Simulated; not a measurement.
# How long does RPA@PBE take for C18H22?

C18H22 (SMILES CCc1ccc(CCc2ccc(CC)cc2)cc1) has 40 atoms, and is taken here as neutral and with spin multiplicity 1. A run at the RPA@PBE/def2-SVP level (362 basis functions) needed 7.0 s, on one NVIDIA H100 GPU and 2 threads of an AMD EPYC 7R13 (Zen 3), building on an earlier run. Every run below took under ten seconds.

Neighbour distances: C–C 1.40 to 1.54 Å, C–H 1.10 Å. Single points, run with an electronic-structure code. Settings: no search from other starts. Hardware for each run: one NVIDIA H100 GPU and 2 threads of an AMD EPYC 7R13 (Zen 3).

| Method | Basis | Energy (hartree) | Correlation energy (hartree) | HOMO–LUMO gap (eV) | Dipole (D) | Wall time | Notes |
| --- | --- | --- | --- | --- | --- | --- | --- |
| PBE-D4 | def2-SVP (362 functions) | −697.79298 | – | 4.50 | – | 2.8 s | started from an earlier run |
| r²SCAN-D4 | def2-TZVP (690 functions) | −699.02112 | – | 4.75 | 0.11 | 7.5 s | density fitting; started from an earlier run; also forces |
| HF | 6-31G (206 functions) | −694.20218 | – | 12.04 | – | 2.7 s |  |
| B3LYP-D4 | 6-31G (206 functions) | −699.10335 | – | 6.11 | – | 3.9 s |  |
| PBE0-D4 | def2-SVP (362 functions) | −697.89237 | – | 6.34 | – | 6.0 s | started from an earlier run |
| ωB97M-V | def2-TZVP (690 functions) | −699.10571 | – | 10.21 | – | 7.5 s | density fitting; started from an earlier run |
| MP2 | def2-SVP (362 functions) | −696.38376 | −2.42585 | – | – | 4.4 s | 18 frozen orbitals; started from an earlier run |
| RPA@PBE | def2-SVP (362 functions) | −697.70855 | −3.86910 | – | – | 7.0 s | 18 frozen orbitals; started from an earlier run |

No ratio to PBE-D4/def2-SVP is drawn for the higher levels, because of different settings or a start from an earlier run.

The RPA@PBE/def2-SVP run was launched with `dft run in.yaml --threads 2 --pin off --events-out ev --progress --plain --max-ram 22528MiB --backend cuda --devices 0, --max-vram 18GiB`.

Each time is the wall time of a single run on a host shared with other jobs, which makes it rough. Other jobs may have used the GPU too. The times of the program are those of a development build of December 2026. The results hold for the settings shown, and need not be converged.
